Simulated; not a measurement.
# What PBE and CCSD(T) cost for SnSiH4O4Cl4

SnSiH4O4Cl4 has 14 atoms, and is taken here as neutral and with spin multiplicity 1. A run at the CCSD(T)/def2-TZVPP level took 33 s, on one NVIDIA H100 GPU and 4 threads of an AMD EPYC 7R13 (Zen 3). Every run below took under a minute.

Neighbour distances include: Sn–Cl 2.31 to 2.80 Å, Sn–O 2.03 Å, Si–O 1.63 to 1.69 Å, Cl–H 1.42 Å. The geometry comes from a search for a transition state. Single points, run with an electronic-structure code. Settings: def2-TZVPP; core potential. Each run used one NVIDIA H100 GPU and 4 threads of an AMD EPYC 7R13 (Zen 3).

| Method | Energy (hartree) | Dipole (D) | Wall time | Notes |
| --- | --- | --- | --- | --- |
| LDA | −2638.92926 | 2.65 | 3.9 s | also forces |
| PBE-D4 | −2647.29228 | 2.64 | 3.0 s | also forces |
| B97M-V | −2647.85581 | 2.68 | 3.9 s | also forces |
| r²SCAN-D4 | −2648.29831 | 2.71 | 3.5 s | also forces |
| B3LYP-D4 | −2648.66546 | 2.59 | 3.0 s | also forces |
| PBE0-D4 | −2647.46735 | 2.62 | 3.3 s | also forces |
| ωB97M-V | −2648.26315 | 2.56 | 4.9 s | also forces |
| PBE-QIDH | −2646.80632 | – | 4.0 s |  |
| MP2 | −2644.81121 | – | 2.5 s |  |
| CCSD(T) | −2644.95222 | – | 33 s |  |

No ratio to PBE-D4 is drawn for the higher levels, because of different settings or a GPU on a shared host.

Times are wall-clock times, each measured once on a shared host, where other jobs can slow it. Other jobs may have used the GPU too. The program was a development build of December 2026, and later builds may differ in speed. Unless noted, its times include a search for a lower state from other starts. The results hold for the settings shown, and need not be converged.
